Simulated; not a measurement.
Timings for CH5OSSi: HF and r²SCAN

CH5OSSi (SMILES C[Si](=O)[SH2+]) has 9 atoms, and is taken here with a charge of +1 and with spin multiplicity 1. A run at the r²SCAN-D4/def2-SVP level (89 basis functions) needed 4.5 s, on 1 thread of an Arm Neoverse N1. Every run below took under ten seconds.

Neighbour distances include: Si–S 2.46 Å, Si–O 1.49 Å, Si–C 1.87 Å, S–H 1.34 Å. Single points, computed with an electronic-structure code. Each run used 1 thread of an Arm Neoverse N1.

Method     Basis                    Energy (hartree)  Wall time  Notes
r²SCAN-D4  def2-SVP (89 functions)  −803.31943        4.5 s      no search from other starts
HF         STO-3G (33 functions)    −792.69939        0.32 s

No cost ratio is given, since the runs differ in settings.

The r²SCAN-D4/def2-SVP run was launched with:
    dft run input.yaml --threads 1 --pin off --max-ram 2610MiB --events-out events.jsonl --progress --plain --runs-dir runs

Each time is the wall time of a single run on a host shared with other jobs, which makes it rough. The program was a development build of December 2026, and later builds may differ in speed. Unless noted, its times include a search for a lower state from other starts. Results belong to these settings; their convergence is not shown here.
